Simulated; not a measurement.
# CH4AlOS at 6 levels of theory: results, times and hardware

CH4AlOS has 8 atoms, and is taken here with a charge of +1 and with spin multiplicity 1. A run at the CCSD(T)/def2-TZVPP level (202 basis functions) needed 57 s, on 2 threads of an Arm Neoverse V1. Every run below took under a minute.

Neighbour distances include: Al–S 2.37 Å, C–S 1.62 Å, Al–O 1.66 Å, Al–H 1.55 Å. Single points, computed with an electronic-structure code. Settings: def2-TZVPP (202 functions). Hardware for each run: 2 threads of an Arm Neoverse V1.
- PBE-D4: 2.4 s; energy −755.76740 hartree
- r²SCAN-D4: 4.8 s; energy −756.09059 hartree
- B3LYP-D4: 3.2 s; energy −756.25891 hartree
- PBE0-D4: 3.2 s; energy −755.82385 hartree, HOMO–LUMO gap 5.18 eV
- ωB97M-V: 10 s; energy −756.12570 hartree
- CCSD(T) (12 frozen orbitals): 57 s; energy −755.08583 hartree, correlation energy −0.69752 hartree

At the same numerical settings on the same kind of machine, r²SCAN-D4 took about 2.0 times as long as PBE-D4, ωB97M-V about 4.2 times and CCSD(T) about 24 times.

The CCSD(T) run was launched with `dft run in.yaml --threads 2 --pin off --events-out ev --progress --plain --max-ram 4352MiB`.

Times are wall-clock times, each measured once on a host shared with other jobs, which makes it rough. The program was a development build of December 2026, and later builds may differ in speed. Unless noted, its times include a search for a lower state from other starts. Results belong to these settings; their convergence is not shown here.
